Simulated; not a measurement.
# The cost of calculations on CH3BClF

CH3BClF has 7 atoms, and is taken here with a charge of +1 and with spin multiplicity 2. A run at the MP2/def2-QZVPP level (331 basis functions) needed 3.4 min, on 2 threads of an Arm Neoverse V1.

Neighbour distances include: C–Cl 1.87 Å, B–Cl 2.15 Å, C–F 1.34 Å, B–C 1.55 Å. Single points, computed with an electronic-structure code. Settings: unrestricted. Each one ran with 2 threads of an Arm Neoverse V1.

| Method | Basis | Energy (hartree) | Correlation energy (hartree) | Wall time | Notes |
| --- | --- | --- | --- | --- | --- |
| PBE-D4 | def2-TZVPP (177 functions) | −624.07493 | – | 7.5 s |  |
| r²SCAN-D4 | def2-TZVPP (177 functions) | −624.32843 | – | 16 s |  |
| B3LYP-D4 | def2-TZVPP (177 functions) | −624.46067 | – | 9.5 s |  |
| PBE0-D4 | def2-TZVPP (177 functions) | −624.10389 | – | 9.5 s |  |
| ωB97M-V | def2-TZVPP (177 functions) | −624.34367 | – | 54 s |  |
| B2PLYP | def2-TZVPP (177 functions) | −624.18100 | – | 24 s | 8 frozen orbitals |
| MP2 | def2-TZVPP (177 functions) | −623.54301 | −0.66875 | 37 s | 8 frozen orbitals |
| MP2 | def2-QZVPP (331 functions) | −623.62012 | −0.72562 | 3.4 min | 8 frozen orbitals |

No ratio to PBE-D4/def2-TZVPP is drawn for the higher levels, because of different settings or searches for a lower state.

The MP2/def2-QZVPP run was launched with `dft run in.yaml --threads 2 --pin off --events-out ev --progress --plain --max-ram 4352MiB`.

Each time is the wall time of a single run on a shared host, where other jobs can slow it. The times of the program are those of a development build of December 2026. Unless noted, its times include a search for a lower state from other starts. Results belong to these settings; their convergence is not shown here.
